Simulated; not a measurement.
# C3H3B at 6 levels of theory: results, times and hardware

C3H3B has 7 atoms, and is taken here as neutral and with spin multiplicity 1. A run at the CCSD(T)/def2-TZVPP level (166 basis functions) took 34 s, on 2 threads of an Intel Xeon Platinum 8259CL (Cascade Lake). Every run below took under a minute.

Neighbour distances: C–C 1.29 Å, B–C 1.38 to 1.54 Å, C–H 1.08 Å. Single points, computed with an electronic-structure code. Settings: def2-TZVPP (166 functions). Each run used 2 threads of an Intel Xeon Platinum 8259CL (Cascade Lake).
- PBE-D4: 2.2 s; energy −140.64818 hartree
- r²SCAN-D4: 4.3 s; energy −140.74966 hartree
- B3LYP-D4: 3.2 s; energy −140.85434 hartree
- PBE0-D4: 2.6 s; energy −140.65688 hartree, HOMO–LUMO gap 3.47 eV
- ωB97M-V: 8.0 s; energy −140.77541 hartree
- CCSD(T) (4 frozen orbitals): 34 s; energy −140.50074 hartree, correlation energy −0.59894 hartree

With matching settings and hardware, r²SCAN-D4 took about 2.0 times as long as PBE-D4, ωB97M-V about 3.7 times and CCSD(T) about 16 times.

The CCSD(T) run was launched with `dft run in.yaml --threads 2 --pin off --events-out ev --progress --plain --max-ram 4352MiB`.

Each time is the wall time of a single run on a host shared with other jobs, which makes it rough. The times of the program are those of a development build of December 2026. Unless noted, its times include a search for a lower state from other starts. Results belong to these settings; their convergence is not shown here.
